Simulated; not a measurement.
# Timings for CH8N2Si2: PBE, CCSD(T) and more

CH8N2Si2 (SMILES N=C([SiH3])[SiH2]N) has 13 atoms, and is taken here as neutral and with spin multiplicity 1. A run at the CCSD(T)/def2-TZVPP level (289 basis functions) finished in 4.2 min, on 4 threads of an Arm Neoverse V1.

Neighbour distances include: Si–N 1.71 Å, Si–C 1.90 Å, C–N 1.28 Å, Si–H 1.49 Å. Single points, computed with an electronic-structure code. Each run used 4 threads of an Arm Neoverse V1.

| Method | Basis | Energy (hartree) | Correlation energy (hartree) | HOMO–LUMO gap (eV) | Dipole (D) | Wall time | Notes |
| --- | --- | --- | --- | --- | --- | --- | --- |
| PBE-D4 | def2-TZVPP (289 functions) | −730.99761 | – | 3.13 | 0.75 | 3.1 s | also forces |
| r²SCAN-D4 | def2-TZVPP (289 functions) | −731.34265 | – | 3.51 | 0.79 | 6.5 s | also forces |
| PBE0-D4 | def2-TZVPP (289 functions) | −731.06448 | – | 5.50 | – | 4.1 s |  |
| ωB97M-V | def2-TZVPP (289 functions) | −731.37054 | – | 9.96 | 0.89 | 15 s | also forces |
| ωB97X-V | def2-TZVPP (289 functions) | −731.34400 | – | 10.17 | – | 11 s |  |
| B2PLYP | def2-TZVPP (289 functions) | −731.11599 | – | – | – | 7.5 s | 13 frozen orbitals |
| MP2 | def2-QZVPP (551 functions) | −730.28113 | −0.88398 | – | – | 38 s | 13 frozen orbitals |
| CCSD(T) | def2-TZVPP (289 functions) | −730.28902 | −0.91738 | – | – | 4.2 min | 13 frozen orbitals |

With matching settings and hardware, r²SCAN-D4/def2-TZVPP took about 2.1 times as long as PBE-D4/def2-TZVPP, and ωB97M-V/def2-TZVPP about 4.8 times. No ratio to PBE-D4/def2-TZVPP is drawn for the other higher levels, since the runs differ in settings.

The CCSD(T)/def2-TZVPP run was launched with `dft run in.yaml --threads 4 --pin off --events-out ev --progress --plain --max-ram 10444MiB`.

Times are wall-clock times, each measured once on a shared host, where other jobs can slow it. The times of the program are those of a development build of December 2026. Unless noted, its times include a search for a lower state from other starts. Results belong to these settings; their convergence is not shown here.
